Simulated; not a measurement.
# The cost of calculations on C2H4BI

C2H4BI (SMILES IB1CC1) has 8 atoms, and is taken here as neutral and with spin multiplicity 1. A run at the CCSD(T)/def2-SVP level (88 basis functions) finished in 12 s, on 1 thread of an Arm Neoverse V1. Every run below took under a minute.

Neighbour distances: B–I 2.10 Å, C–C 1.56 Å, B–C 1.52 Å, C–H 1.10 Å. Single points, run with an electronic-structure code. Settings: core potential. Hardware for each run: 1 thread of an Arm Neoverse V1.

| Method | Basis | Energy (hartree) | Correlation energy (hartree) | Wall time | Notes |
| --- | --- | --- | --- | --- | --- |
| MP2 | def2-TZVPP (199 functions) | −400.34754 | −0.92717 | 7.5 s | 7 frozen orbitals |
| CCSD(T) | def2-SVP (88 functions) | −399.82832 | −0.52748 | 12 s | 7 frozen orbitals |

No ratio is drawn from the two times, since the runs differ in settings.

Another geometry was used too. Neighbour distances: B–I 2.07 Å, C–C 1.54 Å, B–C 1.53 Å, C–H 1.08 Å. Single point, run with an electronic-structure code. Settings: def2-SVP (88 functions); no search from other starts; core potential. r²SCAN-D4 took 2.4 s on 1 thread of an Arm Neoverse V1. Result: energy −401.11785 hartree.

The CCSD(T)/def2-SVP run was launched with `dft run input.yaml --threads 1 --pin off --max-ram 2610MiB --events-out events.jsonl --progress --plain --runs-dir runs`.

Times are wall-clock times, each measured once on a shared host, where other jobs can slow it. The program was a development build of December 2026, and later builds may differ in speed. Unless noted, its times include a search for a lower state from other starts. The results hold for the settings shown, and need not be converged.
